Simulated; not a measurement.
# SnSiH2SF: results and run times by method

SnSiH2SF (SMILES [F][Sn]1[SiH2][S]1) has 6 atoms, and is taken here as neutral and with spin multiplicity 2. A run at the r²SCAN-D4/def2-SVP level (86 basis functions) took 3.3 s, on 2 threads of an Arm Neoverse V1.

Neighbour distances include: Sn–S 2.56 Å, Sn–Si 2.88 Å, Sn–F 2.08 Å, Si–S 2.12 Å. Single points, computed with an electronic-structure code. Settings: unrestricted. Each run used 2 threads of an Arm Neoverse V1.
- r²SCAN-D4 (def2-SVP, 86 functions; no search from other starts; core potential): 3.3 s; energy −1002.76974 hartree
- HF (STO-3G, 52 functions): 5.1 s; energy −6741.23098 hartree

No cost ratio is given, since the runs differ in settings.

The r²SCAN-D4/def2-SVP run was launched with `dft run input.yaml --threads 2 --pin off --max-ram 4350MiB --events-out events.jsonl --progress --plain --runs-dir runs`.

Times are wall-clock times, each measured once on a host shared with other jobs, which makes it rough. The times of the program are those of a development build of December 2026. Unless noted, its times include a search for a lower state from other starts. Results belong to these settings; their convergence is not shown here.
